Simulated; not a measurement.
# ZnGe at 11 levels of theory: results, times and hardware

ZnGe has 2 atoms, and is taken here as neutral and with spin multiplicity 3, which need not be its ground state. A run at the CCSDT(Q)/def2-SVP level (63 basis functions) needed 24 s, on one NVIDIA H100 GPU and 2 threads of an AMD EPYC 7R13 (Zen 3). Every run below took under a minute.

Neighbour distances: Zn–Ge 2.42 Å. Single points, computed with an electronic-structure code. Settings: def2-SVP (63 functions); unrestricted.

| Method | Energy (hartree) | Correlation energy (hartree) | Wall time | Hardware | Notes |
| --- | --- | --- | --- | --- | --- |
| LDA | −3849.75293 | – | 1.3 s | 1 thread, AMD EPYC 7R13 (Zen 3) |  |
| PBE | −3855.23446 | – | 2.6 s | 1 thread, AMD EPYC 7R13 (Zen 3) |  |
| r²SCAN | −3855.79560 | – | 8.0 s | 1 thread, AMD EPYC 7R13 (Zen 3) |  |
| HF | −3852.62756 | – | 3.3 s | 1 thread, AMD EPYC 7R13 (Zen 3) |  |
| B3LYP | −3855.91617 | – | 4.9 s | 1 thread, AMD EPYC 7R13 (Zen 3) |  |
| PBE0 | −3855.31005 | – | 3.0 s | 1 thread, AMD EPYC 7R13 (Zen 3) |  |
| ωB97M-V | −3855.60766 | – | 11 s | 1 thread, AMD EPYC 7R13 (Zen 3) |  |
| B2PLYP | −3855.06615 | – | 4.7 s | 1 thread, AMD EPYC 7R13 (Zen 3) | 23 frozen orbitals |
| RPA@PBE | −3853.07845 | −0.48685 | 6.0 s | 1 thread, AMD EPYC 7R13 (Zen 3) | 23 frozen orbitals |
| CCSD(T) | −3852.97908 | −0.35152 | 44 s | 1 thread, AMD EPYC 7R13 (Zen 3) | 23 frozen orbitals |
| CCSDT(Q) | −3852.97912 | −0.35156 | 24 s | 1 × NVIDIA H100 + 2 threads, AMD EPYC 7R13 (Zen 3) | 23 frozen orbitals |

No ratio to PBE is drawn for the higher levels, because of different hardware or searches for a lower state. ⟨S²⟩ of the unrestricted determinant reaches 2.47, against 2.00 for a pure spin state. The T1 diagnostic reaches 0.058, so coupled cluster is less dependable here than usual.

The CCSDT(Q) run was launched with `dft run in.yaml --threads 2 --pin off --events-out ev --progress --plain --max-ram 16896MiB --backend cuda --devices 0, --max-vram 18GiB`.

Each time is the wall time of a single run on a host shared with other jobs, which makes it rough. Other jobs may have used the GPU too. The times of the program are those of a development build of December 2026. Unless noted, its times include a search for a lower state from other starts. Results belong to these settings; their convergence is not shown here.
